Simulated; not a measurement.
# What LDA and CCSD(T) cost for C11H14OZr

C11H14OZr (SMILES [CH3][Zr]12345678([OH])([CH]9[CH]1[CH]2[CH]3[CH]94)[CH]1[CH]5[CH]6[CH]7[CH]18) has 27 atoms, and is taken here as neutral and with spin multiplicity 1. A run at the CCSD(T)/def2-TZVPP level (624 basis functions) needed 1.8 min, on one NVIDIA H100 GPU and 11 threads of an AMD EPYC 7R13 (Zen 3). Every run below took under five minutes.

Neighbour distances include: Zr–O 1.98 Å, Zr–C 2.28 to 2.55 Å, C–C 1.40 to 1.42 Å, O–H 0.96 Å. Single points, computed with an electronic-structure code. Settings: core potential. Each one ran with one NVIDIA H100 GPU and 11 threads of an AMD EPYC 7R13 (Zen 3).

| Method | Basis | Energy (hartree) | Correlation energy (hartree) | HOMO–LUMO gap (eV) | Dipole (D) | Wall time | Notes |
| --- | --- | --- | --- | --- | --- | --- | --- |
| LDA | def2-TZVPP (624 functions) | −545.60298 | – | 3.98 | – | 2.2 s |  |
| revPBE-D4 | def2-TZVPP (624 functions) | −550.16005 | – | 4.10 | – | 2.2 s |  |
| B97M-V | def2-TZVPP (624 functions) | −550.22035 | – | 4.55 | – | 3.4 s |  |
| r²SCAN-D4 | def2-TZVPP (624 functions) | −549.94516 | – | 4.48 | 1.90 | 3.0 s | also forces |
| HF | def2-TZVPP (624 functions) | −546.57925 | – | – | 2.34 | 12 s | scalar-relativistic; also forces |
| CAM-B3LYP-D4 | def2-TZVPP (624 functions) | −549.89460 | – | 8.39 | – | 2.6 s |  |
| HSE06-D4 | def2-TZVPP (624 functions) | −549.58029 | – | 5.32 | – | 2.7 s |  |
| PBE0-D4 | def2-TZVPP (624 functions) | −549.61198 | – | 6.09 | – | 2.3 s |  |
| B2PLYP | def2-TZVPP (624 functions) | −549.67419 | – | – | – | 3.7 s | 12 frozen orbitals |
| MP2 | def2-QZVPP (1185 functions) | −549.02907 | −2.62890 | – | – | 7.5 s | 12 frozen orbitals |
| RPA@PBE | def2-TZVPP (624 functions) | −550.04154 | −3.79683 | – | – | 4.5 s | 12 frozen orbitals |
| CCSD(T) | def2-TZVPP (624 functions) | −548.97430 | −2.59874 | – | – | 1.8 min | 12 frozen orbitals |

No ratio to LDA/def2-TZVPP is drawn for the higher levels, because of different settings or a GPU on a shared host.

The CCSD(T)/def2-TZVPP run was launched with `dft run in.yaml --threads 11 --pin off --events-out ev --progress --plain --max-ram 110592MiB --backend cuda --devices 0, --max-vram 75GiB`.

Times are wall-clock times, each measured once on a host shared with other jobs, which makes it rough. The program was a development build of December 2026, and later builds may differ in speed. Unless noted, its times include a search for a lower state from other starts. Results belong to these settings; their convergence is not shown here.
